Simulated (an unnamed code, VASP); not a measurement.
# Sn2O2I at 2 levels of theory: results, times and hardware

The system is a crystal of composition Sn2O2I. A relaxation of cell and atoms at the r²SCAN level (5 atoms, 14×14×14 k mesh) took 4.2 min in the unnamed code, on 1 thread of an Intel Xeon Platinum 8488C (Sapphire Rapids).

Starting cell: 5 atoms, space group I4/mmm, edges of 7.255 Å, angles of 149.1°, 149.1° and 44.2°, 20.04 Å³ per atom. Relaxation of cell and atoms, computed with the unnamed code. Settings: plane waves to 500 eV with PAW; a 14×14×14 k mesh; no spin polarisation. r²SCAN took 4.2 min on 1 thread of an Intel Xeon Platinum 8488C (Sapphire Rapids). Result: relaxed volume 20.00 Å³/atom, no gap.

Another cell: 5 atoms, space group I4/mmm, edges of 7.101 Å, angles of 148.6°, 148.6° and 45°, 19.35 Å³ per atom. Single point with forces, stress and fields on a grid, run with VASP 6.6.1. Settings: plane waves to 600 eV with PAW (I, O, Sn_d); a 14×14×14 k mesh; no spin polarisation; PBEsol with 1 MPI rank on an Intel Xeon. Result: no gap, pressure 0.1 GPa, largest force 0.068 eV/Å.

The r²SCAN run was launched with `dft run input.yaml --threads 1 --pin off --max-ram 2560MiB --backend cpu --events-out ev --progress --plain --runs-dir out`.

Times are wall-clock times, each measured once on a host shared with other jobs, which makes it rough. The times of the unnamed code are those of a development build of December 2026. The results hold for the settings shown, and need not be converged.
